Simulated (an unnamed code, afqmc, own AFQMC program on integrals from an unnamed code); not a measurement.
# How long does CCSD(T) take for GePH?

GePH has 3 atoms, and is taken here as neutral and with spin multiplicity 1. A run at the CCSD(T)/def2-QZVPP level (189 basis functions) finished in 6.5 s in the unnamed code, on one NVIDIA H100 GPU and 2 threads of an AMD EPYC 7R13 (Zen 3).

Neighbour distances: Ge–P 2.00 Å, Ge–H 1.52 Å. Single points, computed with the unnamed code.

| Method | Basis | Energy (hartree) | Correlation energy (hartree) | Wall time | Hardware | Notes |
| --- | --- | --- | --- | --- | --- | --- |
| PBE | cc-pVDZ (50 functions) | −2418.40167 | – | 1.1 s | 1 thread, AMD EPYC 7R13 (Zen 3) | unrestricted |
| r²SCAN | cc-pVDZ (50 functions) | −2418.83206 | – | 2.5 s | 1 thread, AMD EPYC 7R13 (Zen 3) | unrestricted |
| HF | cc-pVDZ (50 functions) | −2416.59569 | – | 1.8 s | 1 thread, AMD EPYC 7R13 (Zen 3) | unrestricted |
| B3LYP | cc-pVDZ (50 functions) | −2418.93349 | – | 1.5 s | 1 thread, AMD EPYC 7R13 (Zen 3) | unrestricted |
| PBE0 | cc-pVDZ (50 functions) | −2418.47666 | – | 1.6 s | 1 thread, AMD EPYC 7R13 (Zen 3) | unrestricted |
| ωB97M-V | cc-pVDZ (50 functions) | −2418.72911 | – | 5.5 s | 1 thread, AMD EPYC 7R13 (Zen 3) | unrestricted |
| B2PLYP | cc-pVDZ (50 functions) | −2418.32332 | – | 2.8 s | 1 thread, AMD EPYC 7R13 (Zen 3) | 19 frozen orbitals; unrestricted |
| MP2 | def2-mTZVP (61 functions) | −2434.71618 | −0.20361 | 1.5 s | 1 thread, AMD EPYC | 19 frozen orbitals; scalar-relativistic |
| RPA@PBE | cc-pVDZ (50 functions) | −2416.91520 | −0.35478 | 1.7 s | 1 thread, AMD EPYC 7R13 (Zen 3) | 19 frozen orbitals; unrestricted |
| CCSD(T) | cc-pVDZ (50 functions) | −2416.83004 | −0.24186 | 1.5 s | 1 thread, AMD EPYC 7R13 (Zen 3) | 19 frozen orbitals; also forces |
| CCSD(T) | def2-QZVPP (189 functions) | −2416.98519 | −0.30660 | 6.5 s | 1 × NVIDIA H100 + 2 threads, AMD EPYC 7R13 (Zen 3) | 19 frozen orbitals |
| CCSDT(Q) | cc-pVDZ (50 functions) | −2416.83239 | −0.24420 | 3.0 s | 1 thread, AMD EPYC 7R13 (Zen 3) | 19 frozen orbitals |
| CCSDTQ | cc-pVDZ (50 functions) | −2416.83222 | −0.24403 | 13 s | 1 × NVIDIA H100 + 2 threads, AMD EPYC 7R13 (Zen 3) | 19 frozen orbitals |

No ratio to PBE/cc-pVDZ is drawn for the higher levels, because of different hardware or settings or searches for a lower state. ⟨S²⟩ of the unrestricted determinant reaches 0.72, against 0.00 for a pure spin state. CCSDTQ/cc-pVDZ lies 2.18 millihartree below CCSD(T)/cc-pVDZ.

The geometry is the same as above. Single points, run with afqmc (an in-house AFQMC program). Settings: cc-pVDZ (50 functions); unrestricted; 10 correlated electrons; integrals made beforehand.

| Method | Energy (hartree) | Hardware | Notes |
| --- | --- | --- | --- |
| AFQMC/HF | −2416.82981 | 1 thread, AMD EPYC 9R45 (Zen 5) | phaseless, with the HF trial state; statistical error 1.84 millihartree |
| AFQMC/HF | −2416.82925 | 1 × NVIDIA H100 + 2 threads, AMD EPYC 7R13 (Zen 3) | phaseless, with the HF trial state; statistical error 0.93 millihartree |

The CCSD(T)/def2-QZVPP run was launched with `dft run in.yaml --threads 2 --pin off --events-out ev --progress --plain --max-ram 24576MiB --backend cuda --devices 0, --max-vram 18GiB`.

Times are wall-clock times, each measured once on a shared host, where other jobs can slow it. Other jobs may have used the GPU too. The unnamed code was a development build of December 2026, and later builds may differ in speed. Unless noted, its times include a search for a lower state from other starts. Results belong to these settings; their convergence is not shown here.
